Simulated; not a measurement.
# KIn3Te3O2 at 2 levels of theory: results, times and hardware

The system is a crystal of composition KIn3Te3O2. A run at the r²SCAN level (9 atoms, 6×6×6 k mesh) took 57 s, on 1 thread of an Intel Xeon 6975P-C (Granite Rapids). Every run below took under five minutes.

Starting cell: 9 atoms, space group R3m, edges of 7.319 Å, angles of 56.2°, 28.10 Å³ per atom. Relaxation of cell and atoms, computed with an electronic-structure code. Settings: plane waves to 420 eV with PAW; a 6×6×6 k mesh; no spin polarisation. PBE took 4.4 min on 1 thread of an Intel Xeon 6975P-C (Granite Rapids). Result: relaxed volume 28.00 Å³/atom, no gap.

Another cell: 9 atoms, space group R3m, edges of 7.368 Å, angles of 55.3°, 28.00 Å³ per atom. Single point with forces and stress, computed with an electronic-structure code. Settings: plane waves to 500 eV with PAW; a 6×6×6 k mesh; no spin polarisation. r²SCAN took 57 s on 1 thread of an Intel Xeon 6975P-C (Granite Rapids). Result: no gap, pressure −1.5 GPa, largest force 0.351 eV/Å.

The r²SCAN run was launched with `dft run input.yaml --threads 1 --pin off --max-ram 2560MiB --backend cpu --events-out ev --progress --plain --runs-dir out`.

Each time is the wall time of a single run on a shared host, where other jobs can slow it. The times of the program are those of a development build of December 2026. The results hold for the settings shown, and need not be converged.
